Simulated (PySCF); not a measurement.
# What WP04 and PBE0 cost for C6H9P

C6H9P (SMILES C=CC1PC1C=C) has 16 atoms, and is taken here as neutral and with spin multiplicity 1. An NMR calculation at the PBE0/pcSseg-1 level (171 basis functions) finished in 24 s in PySCF, on 1 thread of an Arm Neoverse V2. Every run below took under a minute.

Neighbour distances: C–P 1.88 to 1.89 Å, C–C 1.34 to 1.50 Å, P–H 1.43 Å, C–H 1.09 to 1.10 Å. NMR calculations, computed with PySCF 2.14.0 (with in-house routines). Settings: pcSseg-1 (171 functions); density fitting. Hardware for each run: 1 thread of an Arm Neoverse V2.
- PBE0 (continuum solvent, chloroform): 24 s; mean C shielding 82.5 ppm, mean H shielding 27.03 ppm, HOMO–LUMO gap 6.32 eV
- WP04: 21 s; mean C shielding 71.4 ppm, mean H shielding 27.75 ppm, HOMO–LUMO gap 5.35 eV

No ratio is drawn from the two times, since the runs differ in settings.

Times are wall-clock times, each measured once on a shared host, where other jobs can slow it. Results belong to these settings; their convergence is not shown here.
